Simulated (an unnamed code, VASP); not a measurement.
# The cost of calculations on CaHBr

The system is a crystal of composition CaHBr. A relaxation of cell and atoms at the r²SCAN+rVV10 level (6 atoms, 6×6×4 k mesh) needed 23 min in VASP, with 1 MPI rank on an Intel Xeon.

Starting cell: 6 atoms, space group P6_3/mmc, edges of 4.423, 4.423 and 6.706 Å, angles of 90°, 90° and 120°, 18.94 Å³ per atom. Relaxation of cell and atoms, computed with VASP 6.6.1. Settings: plane waves to 550 eV with PAW (Br, Ca_sv, H); a 6×6×4 k mesh; no spin polarisation. r²SCAN+rVV10 took 23 min with 1 MPI rank on an Intel Xeon. Result: relaxed volume 19.43 Å³/atom, gap 0.72 eV.

The time of r²SCAN+rVV10 includes a first relaxation with PBE, which took 3.5 min.

Starting cell: 6 atoms, space group P6_3/mmc, edges of 4.738, 4.738 and 5.958 Å, angles of 90°, 90° and 120°, 19.31 Å³ per atom. Relaxation of cell and atoms, run with the unnamed code. Settings: plane waves to 420 eV with PAW; a 12×12×6 k mesh; no spin polarisation; PBE. Result: relaxed volume 20.03 Å³/atom, gap 0.46 eV.

Each step of the r²SCAN+rVV10 run was launched with `mpirun -np 1 vasp_std > vasp.out`.

Times are wall-clock times, each measured once on a host shared with other jobs, which makes it rough. Gaps are read on the k mesh, which can miss the band edges. Results belong to these settings; their convergence is not shown here.
